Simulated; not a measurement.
# How long does r²SCAN take for C6H11Cl?

C6H11Cl (SMILES CC(=CCl)C(C)C) has 18 atoms, and is taken here as neutral and with spin multiplicity 1. A run at the r²SCAN-D4/def2-SVP level (157 basis functions) took 2.9 s, on 4 threads of an Arm Neoverse V1. Every run below took under ten seconds.

Neighbour distances: C–Cl 1.73 Å, C–C 1.33 to 1.53 Å, C–H 1.08 to 1.10 Å. Single points, run with an electronic-structure code. Each run used 4 threads of an Arm Neoverse V1.

| Method | Basis | Energy (hartree) | Wall time | Notes |
| --- | --- | --- | --- | --- |
| r²SCAN-D4 | def2-SVP (157 functions) | −694.95545 | 2.9 s | no search from other starts |
| HF | STO-3G (50 functions) | −685.40554 | 0.24 s |  |

No cost ratio is given, since the runs differ in settings.

The r²SCAN-D4/def2-SVP run was launched with `dft run input.yaml --threads 4 --pin off --max-ram 7830MiB --events-out events.jsonl --progress --plain --runs-dir runs`.

Each time is the wall time of a single run on a host shared with other jobs, which makes it rough. The times of the program are those of a development build of December 2026. Unless noted, its times include a search for a lower state from other starts. The results hold for the settings shown, and need not be converged.
